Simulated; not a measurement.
How long does CCSD(T) take for C6H6ClNO?

C6H6ClNO (SMILES COc1ccnc(Cl)c1) has 15 atoms, and is taken here as neutral and with spin multiplicity 1. A run at the CCSD(T)/def2-SVP level (160 basis functions) finished in 2.6 min, on 2 threads of an Arm Neoverse V1. Every run below took under five minutes.

Neighbour distances include: C–Cl 1.76 Å, C–O 1.35 to 1.42 Å, C–N 1.32 to 1.35 Å, C–C 1.39 to 1.41 Å. Single points, run with an electronic-structure code. Hardware for each run: 2 threads of an Arm Neoverse V1.

Method   Basis                       Energy (hartree)  Correlation energy (hartree)  Wall time  Notes
MP2      def2-TZVPP (374 functions)  −821.21256        −1.57222                      35 s       13 frozen orbitals
CCSD(T)  def2-SVP (160 functions)    −820.43995        −1.36538                      2.6 min    13 frozen orbitals

No cost ratio is given, since the runs differ in settings.

Another geometry was used too. Neighbour distances include: C–Cl 1.72 Å, C–O 1.35 to 1.41 Å, C–N 1.31 to 1.33 Å, C–C 1.38 to 1.40 Å. Single point, computed with an electronic-structure code. Settings: def2-SVP (160 functions); no search from other starts. r²SCAN-D4 took 6.0 s on 2 threads of an Arm Neoverse V1. Result: energy −821.77399 hartree, HOMO–LUMO gap 5.05 eV.

The CCSD(T)/def2-SVP run was launched with:
    dft run input.yaml --threads 2 --pin off --max-ram 5220MiB --events-out events.jsonl --progress --plain --runs-dir runs

Times are wall-clock times, each measured once on a host shared with other jobs, which makes it rough. The times of the program are those of a development build of December 2026. Unless noted, its times include a search for a lower state from other starts. The results hold for the settings shown, and need not be converged.
